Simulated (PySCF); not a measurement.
# Timings for C4H9BF: BP86, ωB97X and more

C4H9BF (SMILES F[BH-]1CCCC1) has 15 atoms, and is taken here with a charge of −1 and with spin multiplicity 1. A run at the ωB97X-D3(BJ)/ma-def2-SVP level (153 basis functions) took 6.1 s in PySCF, on 1 thread of an Intel Xeon Platinum 8488C (Sapphire Rapids). Every run below took under a minute.

Neighbour distances include: B–F 1.47 Å, C–C 1.53 Å, B–C 1.66 Å, C–H 1.11 Å. Single points, run with PySCF 2.14.0 (with in-house routines). Settings: density fitting. Each one ran with 1 thread of an Intel Xeon Platinum 8488C (Sapphire Rapids).

| Method | Basis | Energy (hartree) | HOMO–LUMO gap (eV) | Wall time | Notes |
| --- | --- | --- | --- | --- | --- |
| BP86 | def2-SVPD (195 functions) | −282.42692 | 4.61 | 15 s |  |
| r²SCAN-D3(BJ) | def2-SVPD (195 functions) | −282.27358 | 5.36 | 39 s |  |
| ωB97X-D3(BJ) | ma-def2-SVP (153 functions) | −282.63449 | 10.10 | 6.1 s | continuum solvent, dichloromethane |

No ratio to BP86/def2-SVPD is drawn for r²SCAN-D3(BJ)/def2-SVPD or ωB97X-D3(BJ)/ma-def2-SVP, since the runs differ in settings.

Each time is the wall time of a single run on a shared host, where other jobs can slow it. Results belong to these settings; their convergence is not shown here.
